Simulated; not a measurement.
The cost of calculations on C2H6O2Si

C2H6O2Si (SMILES O=CC(O)[SiH3]) has 11 atoms, and is taken here as neutral and with spin multiplicity 1. A run at the CCSD(T)/def2-TZVPP level (250 basis functions) took 79 s, on 4 threads of an Intel Xeon at 2.8 GHz. Every run below took under five minutes.

Neighbour distances include: Si–C 1.92 Å, C–O 1.21 to 1.40 Å, C–C 1.48 Å, Si–H 1.48 to 1.49 Å. Single points, computed with an electronic-structure code. Hardware for each run: 4 threads of an Intel Xeon at 2.8 GHz.

Method     Basis                       Energy (hartree)  Correlation energy (hartree)  HOMO–LUMO gap (eV)  Dipole (D)  Wall time  Notes
LDA        def2-TZVPP (250 functions)  −516.86660        –                             4.00                –           1.1 s
revPBE-D4  def2-TZVPP (250 functions)  −519.73753        –                             4.12                –           1.6 s
B97M-V     def2-TZVPP (250 functions)  −519.72223        –                             4.80                –           6.0 s
r²SCAN-D4  def2-TZVPP (250 functions)  −519.69583        –                             4.60                2.19        3.0 s      also forces
HSE06-D4   def2-TZVPP (250 functions)  −519.45081        –                             5.85                –           2.6 s
PBE0-D4    def2-TZVPP (250 functions)  −519.46923        –                             6.64                –           2.2 s
ωB97X-V    def2-TZVPP (250 functions)  −519.72299        –                             11.35               –           5.5 s
PBE-QIDH   def2-TZVPP (250 functions)  −519.34282        –                             –                   –           4.7 s      9 frozen orbitals
MP2        def2-QZVPP (478 functions)  −518.98023        −0.99165                      –                   –           17 s       9 frozen orbitals
RPA@PBE    def2-TZVPP (250 functions)  −519.40357        −1.50237                      –                   –           4.2 s      9 frozen orbitals
CCSD(T)    def2-TZVPP (250 functions)  −518.96660        −0.99764                      –                   –           79 s       9 frozen orbitals

On like hardware and at like settings, PBE-QIDH/def2-TZVPP took about 4.5 times as long as LDA/def2-TZVPP, RPA@PBE/def2-TZVPP about 4.0 times and CCSD(T)/def2-TZVPP about 75 times. No ratio to LDA/def2-TZVPP is drawn for r²SCAN-D4/def2-TZVPP or MP2/def2-QZVPP, since the runs differ in settings.

The CCSD(T)/def2-TZVPP run was launched with:
    dft run in.yaml --threads 4 --pin off --events-out ev --progress --plain --max-ram 10444MiB

Times are wall-clock times, each measured once on a host shared with other jobs, which makes it rough. The program was a development build of December 2026, and later builds may differ in speed. Unless noted, its times include a search for a lower state from other starts. The results hold for the settings shown, and need not be converged.
